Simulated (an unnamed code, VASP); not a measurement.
# The cost of calculations on B48N48H

The system is a supercell of composition B48N48H with a charge of +1 per cell. A run at the HSE06 level (97 atoms, 1×1×1 shifted k mesh) needed 10 s in the unnamed code, on one NVIDIA GB200 GPU and 8 threads of an Arm Neoverse V2.

Cell: 97 atoms, edges of 7.623, 8.802 and 8.407 Å, angles of 90°, 5.82 Å³ per atom. Single point with forces, populations and analysis of states, computed with the unnamed code. Settings: plane waves to 420 eV with PAW; a 1×1×1 shifted k mesh; no spin polarisation; symmetry off. HSE06 took 10 s on one NVIDIA GB200 GPU and 8 threads of an Arm Neoverse V2. Result: gap 5.95 eV, largest force 0.711 eV/Å.

The forces show that the atoms are well away from equilibrium.

The cell is the same as above. Single point with forces, stress and fields on a grid, run with VASP 6.6.1. Settings: plane waves to 520 eV with PAW (B, H, N); a 1×1×1 shifted k mesh; no spin polarisation; symmetry off; PBEsol with 1 MPI rank on an Intel Xeon 6975P-C (Granite Rapids). Result: largest force 0.052 eV/Å.

The HSE06 run was launched with `dft run in.yaml --threads 8 --pin off --max-ram 118750MiB --runs-dir r --events-out ev --progress --plain --backend cuda --devices 0, --max-vram 170GiB`.

Each time is the wall time of a single run on a shared host, where other jobs can slow it. Other jobs may have used the GPU too. The times of the unnamed code are those of a development build of December 2026. Gaps lie between the cell's highest filled and lowest empty level on the k mesh. The 1×1×1 mesh is coarse, and a denser one would cost more. Results belong to these settings; their convergence is not shown here.
